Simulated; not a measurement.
# How long does HSE06 take for AlSi15C15N?

The system is a periodic cell of composition AlSi15C15N. A run at the HSE06 level (96 atoms, 1×1×1 k mesh) took 22 s, on one NVIDIA GB300 GPU and 8 threads of an Arm Neoverse V2. Every run below took under a minute.

Cell: 96 atoms, space group P1, edges of 9.240, 10.669 and 10.093 Å, angles of 90°, 10.36 Å³ per atom. Single points with forces, populations and analysis of states, run with an electronic-structure code. Settings: a 1×1×1 k mesh; no spin polarisation. Each one ran with one NVIDIA GB300 GPU and 8 threads of an Arm Neoverse V2.
- r²SCAN (plane waves to 500 eV with PAW): 4.8 s; gap 2.57 eV, largest force 0.194 eV/Å
- HSE06 (plane waves to 420 eV with PAW): 22 s; gap 3.13 eV, largest force 0.219 eV/Å

No ratio is drawn from the two times, since the runs differ in settings.

Times are wall-clock times, each measured once on a shared host, where other jobs can slow it. Other jobs may have used the GPU too. The program was a development build of December 2026, and later builds may differ in speed. Gaps are read on the k mesh, which can miss the band edges. The results hold for the settings shown, and need not be converged.
